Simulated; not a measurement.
# How long does CCSD(T) take for C6ClF5?

C6ClF5 (SMILES Fc1c(F)c(F)c(Cl)c(F)c1F) has 12 atoms, and is taken here as neutral and with spin multiplicity 1. A run at the CCSD(T)/def2-TZVPP level (383 basis functions) finished in 20 s, on one NVIDIA H100 GPU and 4 threads of an AMD EPYC 7R13 (Zen 3).

Neighbour distances: C–Cl 1.70 Å, C–F 1.32 Å, C–C 1.38 to 1.39 Å. Single points, computed with an electronic-structure code. Hardware for each run: one NVIDIA H100 GPU and 4 threads of an AMD EPYC 7R13 (Zen 3).

| Method | Basis | Energy (hartree) | Correlation energy (hartree) | HOMO–LUMO gap (eV) | Dipole (D) | Wall time | Notes |
| --- | --- | --- | --- | --- | --- | --- | --- |
| LDA | def2-TZVPP (383 functions) | −1181.65919 | – | 4.50 | – | 1.6 s |  |
| revPBE-D4 | def2-TZVPP (383 functions) | −1188.05627 | – | 4.63 | – | 1.8 s |  |
| B97M-V | def2-TZVPP (383 functions) | −1188.04075 | – | 5.12 | – | 2.8 s |  |
| r²SCAN-D4 | def2-TZVPP (383 functions) | −1187.97208 | – | 4.99 | 0.19 | 2.6 s | also forces |
| BHLYP-D4 | def2-TZVPP (383 functions) | −1188.01188 | – | 8.58 | – | 1.9 s |  |
| HSE06-D4 | def2-TZVPP (383 functions) | −1187.40857 | – | 5.84 | – | 2.4 s |  |
| PBE0-D4 | def2-TZVPP (383 functions) | −1187.44791 | – | 6.60 | – | 2.1 s |  |
| B2PLYP | def2-TZVPP (383 functions) | −1187.73472 | – | – | – | 2.7 s | 16 frozen orbitals |
| MP2 | def2-QZVPP (697 functions) | −1186.70868 | −2.51935 | – | – | 5.5 s | 16 frozen orbitals |
| RPA@PBE | def2-TZVPP (383 functions) | −1187.49684 | −3.48798 | – | – | 3.2 s | 16 frozen orbitals |
| CCSD(T) | def2-TZVPP (383 functions) | −1186.57882 | −2.43243 | – | – | 20 s | 16 frozen orbitals |

No ratio to LDA/def2-TZVPP is drawn for the higher levels, because of different settings or a GPU on a shared host.

The CCSD(T)/def2-TZVPP run was launched with `dft run in.yaml --threads 4 --pin off --events-out ev --progress --plain --max-ram 63488MiB --backend cuda --devices 0, --max-vram 37GiB`.

Times are wall-clock times, each measured once on a shared host, where other jobs can slow it. Other jobs may have used the GPU too. The program was a development build of December 2026, and later builds may differ in speed. Unless noted, its times include a search for a lower state from other starts. The results hold for the settings shown, and need not be converged.
